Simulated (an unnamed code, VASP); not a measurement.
# Ca5Pb3S8: results and run times by method

The system is a periodic cell of composition Ca5Pb3S8. A run at the HSE06 level (64 atoms, 1×1×1 k mesh) took 22 s in the unnamed code, on one NVIDIA GB200 GPU and 8 threads of an Arm Neoverse V2.

Cell: 64 atoms, space group P1, edges of 11.499 Å, angles of 90°, 23.76 Å³ per atom. Single point with forces, populations and analysis of states, computed with the unnamed code. Settings: plane waves to 420 eV with PAW; a 1×1×1 k mesh; no spin polarisation. HSE06 took 22 s on one NVIDIA GB200 GPU and 8 threads of an Arm Neoverse V2. Result: gap 2.10 eV, largest force 0.280 eV/Å.

The cell is the same as above. Single point with forces and stress, run with VASP 6.6.1. Settings: plane waves to 500 eV with PAW (Ca_sv, Pb_d, S); a 1×1×1 shifted k mesh; no spin polarisation; symmetry off. PBEsol result: gap 2.56 eV, pressure 0.1 GPa, largest force 0.055 eV/Å.

The HSE06 run was launched with `dft run in.yaml --threads 8 --pin off --max-ram 118750MiB --runs-dir r --events-out ev --progress --plain --backend cuda --devices 0, --max-vram 170GiB`.

Each time is the wall time of a single run on a host shared with other jobs, which makes it rough. Other jobs may have used the GPU too. The unnamed code was a development build of December 2026, and later builds may differ in speed. Gaps are read on the k mesh, which can miss the band edges. The results hold for the settings shown, and need not be converged.
